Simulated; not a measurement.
# Timings for Na3Li3FeN: PBE and r²SCAN

The system is a crystal of composition Na3Li3FeN. A run at the r²SCAN level (8 atoms, 12×12×2 k mesh) needed 5.4 min, on 1 thread of an Intel Xeon Platinum 8259CL (Cascade Lake). Every run below took under ten minutes.

Cell: 8 atoms, space group P3m1, edges of 3.594, 3.594 and 14.985 Å, angles of 90°, 90° and 120°, 20.95 Å³ per atom. Single points with forces, stress and populations, computed with an electronic-structure code. Settings: spin-polarised. Each run used 1 thread of an Intel Xeon Platinum 8259CL (Cascade Lake).
- PBE (plane waves to 420 eV with PAW; 6×6×2 mesh): 34 s; no gap, pressure 0.1 GPa, largest force 0.027 eV/Å, net moment 3.28 μB
- r²SCAN (plane waves to 500 eV with PAW; 12×12×2 mesh): 5.4 min; no gap, pressure 0.1 GPa, largest force 0.180 eV/Å, net moment 3.34 μB

No cost ratio is given, since the runs differ in settings.

The r²SCAN run was launched with `dft run input.yaml --threads 1 --pin off --max-ram 2560MiB --backend cpu --events-out ev --progress --plain --runs-dir out`.

Each time is the wall time of a single run on a shared host, where other jobs can slow it. The times of the program are those of a development build of December 2026. With spin, its times can include a search for a lower state. Some runs may not have reached the lowest state. The results hold for the settings shown, and need not be converged.
